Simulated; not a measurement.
# How long does r²SCAN take for AuCu?

The system is a crystal of composition AuCu. A relaxation of cell and atoms at the r²SCAN level (4 atoms, 6×6×4 k mesh) needed 48 s, on 1 thread of a virtual AMD Turin (Zen 5). Every run below took under a minute.

Starting cell: 4 atoms, space group P6_3/mmc, edges of 3.600, 3.600 and 5.142 Å, angles of 90°, 90° and 120°, 14.43 Å³ per atom. Relaxations of cell and atoms, computed with an electronic-structure code. Settings: a 6×6×4 k mesh; no spin polarisation.
- PBE (plane waves to 420 eV with PAW): 30 s on 1 thread of an Arm Neoverse V2; relaxed volume 16.90 Å³/atom, no gap
- r²SCAN (plane waves to 500 eV with PAW): 48 s on 1 thread of a virtual AMD Turin (Zen 5); relaxed volume 16.33 Å³/atom, no gap

No ratio is drawn from the two times, since the runs differ in hardware and settings.

The r²SCAN run was launched with `dft run input.yaml --threads 1 --pin off --max-ram 3072MiB --backend cpu --events-out ev --progress --plain --runs-dir out`.

Each time is the wall time of a single run on a shared host, where other jobs can slow it. The program was a development build of December 2026, and later builds may differ in speed. Results belong to these settings; their convergence is not shown here.
